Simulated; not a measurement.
# AlBSiH at 3 levels of theory: results, times and hardware

AlBSiH (SMILES B=[Si+][Al]) has 4 atoms, and is taken here with a charge of +1 and with spin multiplicity 1. A run at the PBE0/def2-TZVPD level (132 basis functions) finished in 14 s, on 1 thread of an Arm Neoverse V1. Every run below took under a minute.

Neighbour distances: Al–Si 2.48 Å, B–Si 1.85 Å, B–H 1.15 Å. Single points, run with an electronic-structure code. Hardware for each run: 1 thread of an Intel Xeon 6975P-C (Granite Rapids).

| Method | Basis | Energy (hartree) | Wall time | Notes |
| --- | --- | --- | --- | --- |
| r²SCAN-D4 | def2-SVP (55 functions) | −556.65035 | 1.0 s | no search from other starts |
| HF | STO-3G (24 functions) | −549.23733 | 0.16 s |  |

No cost ratio is given, since the runs differ in settings.

Another geometry was used too. Neighbour distances: Al–Si 2.57 Å, B–Si 1.90 Å, B–H 1.19 Å. Single point, run with an electronic-structure code. Settings: def2-TZVPD (132 functions). PBE0 took 14 s on 1 thread of an Arm Neoverse V1. Result: energy −556.70107 hartree.

The PBE0/def2-TZVPD run was launched with `dft run input.yaml --threads 1 --pin off --max-ram 2610MiB --events-out events.jsonl --progress --plain --runs-dir runs`.

Each time is the wall time of a single run on a shared host, where other jobs can slow it. The times of the program are those of a development build of December 2026. Unless noted, its times include a search for a lower state from other starts. The results hold for the settings shown, and need not be converged.
